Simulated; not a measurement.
# C4H7NO3S: results and run times by method

C4H7NO3S (SMILES CCC(C#N)S(=O)(=O)O) has 16 atoms, and is taken here as neutral and with spin multiplicity 1. A run at the r²SCAN-D4/def2-SVP level (165 basis functions) took 2.9 s, on 4 threads of an Arm Neoverse V1. Every run below took under ten seconds.

Neighbour distances include: S–O 1.42 to 1.60 Å, C–S 1.84 Å, C–N 1.14 Å, C–C 1.43 to 1.52 Å. Single points, run with an electronic-structure code. Each run used 4 threads of an Arm Neoverse V1.
- r²SCAN-D4 (def2-SVP, 165 functions; no search from other starts): 2.9 s; energy −834.45821 hartree
- HF (STO-3G, 56 functions): 0.30 s; energy −821.69566 hartree

No cost ratio is given, since the runs differ in settings.

The r²SCAN-D4/def2-SVP run was launched with `dft run input.yaml --threads 4 --pin off --max-ram 7830MiB --events-out events.jsonl --progress --plain --runs-dir runs`.

Each time is the wall time of a single run on a shared host, where other jobs can slow it. The program was a development build of December 2026, and later builds may differ in speed. Unless noted, its times include a search for a lower state from other starts. The results hold for the settings shown, and need not be converged.
